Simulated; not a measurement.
# C2H8GaSi: results and run times by method

C2H8GaSi has 12 atoms, and is taken here as neutral and with spin multiplicity 2. A run at the r²SCAN-D4/def2-SVP level (118 basis functions) needed 3.9 s, on 2 threads of an Intel Xeon Platinum 8488C (Sapphire Rapids). Every run below took under ten seconds.

Neighbour distances include: Ga–C 2.23 Å, Si–C 1.91 Å, C–C 1.51 Å, Si–H 1.46 to 1.47 Å. No bond of normal length joins C2H7GaSi and H, which come within 1.92 Å. Single points, run with an electronic-structure code. Settings: unrestricted. Hardware for each run: 2 threads of an Intel Xeon Platinum 8488C (Sapphire Rapids).

| Method | Basis | Energy (hartree) | Wall time | Notes |
| --- | --- | --- | --- | --- |
| r²SCAN-D4 | def2-SVP (118 functions) | −2294.80633 | 3.9 s | no search from other starts |
| HF | STO-3G (45 functions) | −2265.98818 | 5.7 s |  |

No ratio is drawn from the two times, since the runs differ in settings. ⟨S²⟩ of the unrestricted determinant reaches 1.20, against 0.75 for a pure spin state.

The r²SCAN-D4/def2-SVP run was launched with `dft run input.yaml --threads 2 --pin off --max-ram 4350MiB --events-out events.jsonl --progress --plain --runs-dir runs`.

Times are wall-clock times, each measured once on a host shared with other jobs, which makes it rough. The times of the program are those of a development build of December 2026. Unless noted, its times include a search for a lower state from other starts. The results hold for the settings shown, and need not be converged.
